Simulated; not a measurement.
# What PBE and CCSD(T) cost for NaLiAlBH2

NaLiAlBH2 has 6 atoms, and is taken here as neutral and with spin multiplicity 1. A run at the CCSD(T)/def2-TZVPP level (152 basis functions) finished in 23 s, on 2 threads of an Arm Neoverse V1.

Neighbour distances include: Na–Al 3.09 Å, Al–B 2.01 Å, Li–Al 2.58 Å, Na–B 2.57 Å. Single points, computed with an electronic-structure code. Settings: def2-TZVPP (152 functions). Each run used 2 threads of an Arm Neoverse V1.

| Method | Energy (hartree) | Correlation energy (hartree) | HOMO–LUMO gap (eV) | Wall time | Notes |
| --- | --- | --- | --- | --- | --- |
| PBE-D4 | −437.94364 | – | – | 2.6 s |  |
| r²SCAN-D4 | −438.17207 | – | – | 4.5 s |  |
| B3LYP-D4 | −438.31196 | – | – | 2.8 s |  |
| PBE0-D4 | −437.98640 | – | 2.36 | 2.3 s |  |
| ωB97M-V | −438.18898 | – | – | 10 s |  |
| CCSD(T) | −437.47612 | −0.46326 | – | 23 s | 7 frozen orbitals |

At the same numerical settings on the same kind of machine, r²SCAN-D4 took about 1.7 times as long as PBE-D4, ωB97M-V about 3.8 times and CCSD(T) about 8.6 times.

The CCSD(T) run was launched with `dft run in.yaml --threads 2 --pin off --events-out ev --progress --plain --max-ram 4352MiB`.

Times are wall-clock times, each measured once on a host shared with other jobs, which makes it rough. The times of the program are those of a development build of December 2026. Unless noted, its times include a search for a lower state from other starts. The results hold for the settings shown, and need not be converged.
